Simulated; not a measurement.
# Timings for Ca2ZrN2: PBE and r²SCAN

The system is a crystal of composition Ca2ZrN2. A run at the r²SCAN level (10 atoms, 12×12×2 k mesh) needed 65 s, on 1 thread of an Intel Xeon at 2.5 GHz (Skylake/Cascade Lake).

Cell: 10 atoms, space group P6_3/mmc, edges of 3.341, 3.341 and 18.199 Å, angles of 90°, 90° and 120°, 17.59 Å³ per atom. Single points with forces and stress, computed with an electronic-structure code. Settings: a 12×12×2 k mesh; no spin polarisation. Each run used 1 thread of an Intel Xeon at 2.5 GHz (Skylake/Cascade Lake).

| Method | Basis | Gap (eV) | Pressure (GPa) | Largest force (eV/Å) | Wall time | Notes |
| --- | --- | --- | --- | --- | --- | --- |
| PBE | PAW, 420 eV | none | 0.0 | 0.000 | 4.5 min | also bands on a path, DOS, Bader charges, populations and fields on a grid |
| r²SCAN | PAW, 500 eV | none | −0.8 | 0.036 | 65 s |  |

No cost ratio is given, since the runs differ in settings.

The r²SCAN run was launched with `dft run input.yaml --threads 1 --pin off --max-ram 2560MiB --backend cpu --events-out ev --progress --plain --runs-dir out`.

Times are wall-clock times, each measured once on a shared host, where other jobs can slow it. The program was a development build of December 2026, and later builds may differ in speed. Results belong to these settings; their convergence is not shown here.
